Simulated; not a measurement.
# The cost of calculations on C7H6BN

C7H6BN (SMILES C=CC1=C(C#N)BC=C1) has 15 atoms, and is taken here as neutral and with spin multiplicity 1. A run at the CCSD(T)/def2-SVP level (156 basis functions) finished in 3.9 min, on 2 threads of an AMD EPYC (Zen 3). Every run below took under five minutes.

Neighbour distances include: C–N 1.16 Å, C–C 1.35 to 1.51 Å, B–C 1.58 Å, C–H 1.09 Å. Single points, run with an electronic-structure code. Each one ran with 2 threads of an AMD EPYC (Zen 3).
- MP2 (def2-TZVPP, 363 functions; 9 frozen orbitals): 62 s; energy −349.11682 hartree, correlation energy −1.35857 hartree
- CCSD(T) (def2-SVP, 156 functions; 9 frozen orbitals): 3.9 min; energy −348.60590 hartree, correlation energy −1.23293 hartree

No cost ratio is given, since the runs differ in settings.

Another geometry was used too. Neighbour distances include: C–N 1.15 Å, C–C 1.34 to 1.49 Å, B–C 1.57 Å, C–H 1.08 Å. Single point, run with an electronic-structure code. Settings: def2-SVP (156 functions); no search from other starts. r²SCAN-D4 took 11 s on 2 threads of an AMD EPYC (Zen 3). Result: energy −349.40027 hartree, HOMO–LUMO gap 1.62 eV.

The CCSD(T)/def2-SVP run was launched with `dft run input.yaml --threads 2 --pin off --max-ram 5220MiB --events-out events.jsonl --progress --plain --runs-dir runs`.

Times are wall-clock times, each measured once on a shared host, where other jobs can slow it. The times of the program are those of a development build of December 2026. Unless noted, its times include a search for a lower state from other starts. The results hold for the settings shown, and need not be converged.
